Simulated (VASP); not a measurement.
# BaAgTe: results and run times by method

The system is a crystal of composition BaAgTe. A run at the HSE06 level (6 atoms, 2×2×1 k mesh) finished in 2.1 min in VASP, with 1 MPI rank on an AMD EPYC 9R14 (Zen 4). Every run below took under five minutes.

Cell: 6 atoms, space group P4/nmm, edges of 4.895, 4.895 and 7.946 Å, angles of 90°, 31.74 Å³ per atom. Single points with forces, stress and fields on a grid, run with VASP 6.6.1. Settings: no spin polarisation.
- PBE (plane waves to 500 eV with PAW (Ag, Ba_sv, Te); 5×5×4 mesh): 2.1 min with 1 MPI rank on an AMD EPYC (Zen 3); no gap, pressure 0.8 GPa, largest force 0.482 eV/Å
- HSE06 (plane waves to 400 eV with PAW (Ag, Ba_sv, Te); 2×2×1 mesh): 2.1 min with 1 MPI rank on an AMD EPYC 9R14 (Zen 4); no gap, pressure 0.9 GPa, largest force 0.765 eV/Å

No ratio is drawn from the two times, since the runs differ in hardware and settings. The time of HSE06 includes a first step with PBE, which took 13 s.

Each step of the HSE06 run was launched with `mpirun -np 1 vasp_std > vasp.out`.

Each time is the wall time of a single run on a shared host, where other jobs can slow it. The 2×2×1 mesh is coarse, and a denser one would cost more. Results belong to these settings; their convergence is not shown here.
